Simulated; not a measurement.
# CHAlCuP at 3 levels of theory: results, times and hardware

CHAlCuP (SMILES P#[C][AlH][Cu]) has 5 atoms, and is taken here as neutral and with spin multiplicity 1. A run at the CCSD(T)/def2-TZVP level (156 basis functions) took 53 s, on 2 threads of an Arm Neoverse V1.

Neighbour distances: Cu–Al 2.26 Å, C–P 1.57 Å, Al–C 1.94 Å, Al–H 1.60 Å. Single points, run with an electronic-structure code. Each one ran with 2 threads of an Arm Neoverse V1.

| Method | Basis | Energy (hartree) | Correlation energy (hartree) | HOMO–LUMO gap (eV) | Dipole (D) | Wall time | Notes |
| --- | --- | --- | --- | --- | --- | --- | --- |
| PBE0 | def2-TZVPD (180 functions) | −2262.46047 | – | 4.11 | 2.97 | 6.9 s | also forces |
| CCSD(T) | def2-TZVP (156 functions) | −2261.03032 | −1.01241 | – | – | 53 s | 16 frozen orbitals |

No ratio is drawn from the two times, since the runs differ in settings.

Another geometry was used too. Neighbour distances: Cu–Al 2.33 Å, C–P 1.58 Å, Al–C 1.95 Å, Al–H 1.59 Å. Single point, run with an electronic-structure code. Settings: def2-SVP (86 functions); no search from other starts. r²SCAN-D4 took 1.6 s on 2 threads of an Arm Neoverse V1. Result: energy −2262.41628 hartree.

The CCSD(T)/def2-TZVP run was launched with `dft run input.yaml --threads 2 --pin off --max-ram 4350MiB --events-out events.jsonl --progress --plain --runs-dir runs`.

Each time is the wall time of a single run on a shared host, where other jobs can slow it. The times of the program are those of a development build of December 2026. Unless noted, its times include a search for a lower state from other starts. The results hold for the settings shown, and need not be converged.
